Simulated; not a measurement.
# Timings for C5H15NSi: PBE and PBE0

C5H15NSi has 22 atoms, and is taken here with a charge of −1 and with spin multiplicity 2. A run at the PBE0-D4/def2-TZVPD level (400 basis functions) needed 3.0 min, on 4 threads of an Intel Xeon at 2.5 GHz. Every run below took under five minutes.

Neighbour distances include: Si–N 1.75 Å, Si–C 1.89 Å, C–N 1.46 Å, C–C 1.53 Å. Single points, computed with an electronic-structure code. Settings: def2-TZVPD (400 functions); unrestricted; no search from other starts. Each one ran with 4 threads of an Intel Xeon at 2.5 GHz.

| Method | Energy (hartree) | Wall time | Notes |
| --- | --- | --- | --- |
| PBE-D4 | −543.40680 | 44 s | started from an earlier run |
| PBE0-D4 | −543.47022 | 3.0 min |  |

No ratio is drawn from the two times, since the runs differ in settings. The highest filled level lies above zero in at least one run, where the extra charge is then held only by the finite basis.

The PBE0-D4 run was launched with `dft run in.yaml --threads 4 --pin off --events-out ev --progress --plain --max-ram 4787MiB`.

Each time is the wall time of a single run on a host shared with other jobs, which makes it rough. The times of the program are those of a development build of December 2026. The results hold for the settings shown, and need not be converged.
